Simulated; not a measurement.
# The cost of calculations on Pb2S4

Pb2S4 has 6 atoms, and is taken here as neutral and with spin multiplicity 3, which need not be its ground state. A run at the PBE0-D4/def2-TZVP level (248 basis functions) needed 31 s, on 4 threads of an AMD EPYC 9B45 (Zen 5).

Neighbour distances: Pb–Pb 3.54 Å, Pb–S 2.59 to 2.85 Å, S–S 2.15 Å. Single points, computed with an electronic-structure code. Settings: def2-TZVP (248 functions); unrestricted; no search from other starts; core potential. Hardware for each run: 4 threads of an AMD EPYC 9B45 (Zen 5).
- PBE-D4 (started from an earlier run): 3.0 s; energy −1978.11042 hartree
- r²SCAN-D4 (started from an earlier run): 6.5 s; energy −1978.76994 hartree
- PBE0-D4: 31 s; energy −1978.14178 hartree

No ratio to PBE-D4 is drawn for r²SCAN-D4 or PBE0-D4, because of different settings or a start from an earlier run.

The PBE0-D4 run was launched with `dft run in.yaml --threads 4 --pin off --events-out ev --progress --plain --max-ram 4787MiB`.

Each time is the wall time of a single run on a host shared with other jobs, which makes it rough. The times of the program are those of a development build of December 2026. The results hold for the settings shown, and need not be converged.
